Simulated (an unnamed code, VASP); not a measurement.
LiBr at 5 levels of theory: results, times and hardware

The system is a slab of composition LiBr. A run at the HSE06 level (2 atoms, 6×6×1 k mesh) took 20 s in the unnamed code, on one NVIDIA H100 GPU and 2 threads of an AMD EPYC 7R13 (Zen 3).

Cell: 2 atoms, edges of 4.231, 4.231 and 24.600 Å, angles of 90°, 90° and 120°. Single points with forces, stress and bands on a path, run with the unnamed code. Settings: no spin polarisation.

Method  Basis        k mesh   Gap (eV)  Wall time  Hardware                                            Notes
PBE     PAW, 420 eV  12×12×1  5.28      6.0 s      2 threads, AMD EPYC 7R13 (Zen 3)                    also fields on a grid
r²SCAN  PAW, 500 eV  12×12×1  6.09      10 s       2 threads, AMD EPYC 7R13 (Zen 3)
HSE06   PAW, 420 eV  6×6×1    6.41      20 s       1 × NVIDIA H100 + 2 threads, AMD EPYC 7R13 (Zen 3)
PBE0    PAW, 420 eV  6×6×1    7.12      17 s       1 × NVIDIA H100 + 2 threads, AMD EPYC 7R13 (Zen 3)

No ratio to PBE is drawn for r²SCAN, HSE06 or PBE0, since the runs differ in hardware or settings.

Another structure of this composition, at the start: 2 atoms, edges of 4.234, 4.234 and 24.600 Å, angles of 90°, 90° and 120°. Relaxations of the atoms and part of the cell, run with the unnamed code. Settings: a 6×6×1 k mesh; no spin polarisation. Each run used one NVIDIA H100 GPU and 2 threads of an AMD EPYC 7R13 (Zen 3).

Method  Basis        Gap (eV)  Wall time  Notes
PBEsol  PAW, 420 eV  5.35      4.3 s
r²SCAN  PAW, 500 eV  6.09      4.4 s      also fields on a grid

No cost ratio is given, since the runs differ in settings.

Cell: 2 atoms, edges of 4.231, 4.231 and 24.600 Å, angles of 90°, 90° and 120°. Single points with forces and stress, run with VASP 6.6.1. Settings: no spin polarisation.

Method  Basis                    k mesh   Gap (eV)  Hardware                      Notes
PBE     PAW (Br, Li_sv), 650 eV  12×12×1  5.29      1 MPI rank, Intel Xeon
r²SCAN  PAW (Br, Li_sv), 720 eV  6×6×1    6.11      1 MPI rank, Intel Xeon        also fields on a grid
PBE0    PAW (Br, Li_sv), 650 eV  6×6×1    7.11      1 MPI rank, AMD EPYC (Zen 5)  also fields on a grid

The starting cell is the same as just above. Relaxation of the atoms and part of the cell, computed with the unnamed code. Settings: plane waves to 420 eV with PAW; a 6×6×1 k mesh; no spin polarisation. HSE06 took 44 s on one NVIDIA H100 GPU and 2 threads of an AMD EPYC 7R13 (Zen 3). Result: gap 6.43 eV.

Each step of the PBE0 (VASP) run was launched with:
    mpirun -np 1 vasp_std > vasp.out

Times are wall-clock times, each measured once on a shared host, where other jobs can slow it. Other jobs may have used the GPU too. The unnamed code was a development build of December 2026, and later builds may differ in speed. Gaps lie between the cell's highest filled and lowest empty level on the k mesh. Results belong to these settings; their convergence is not shown here.
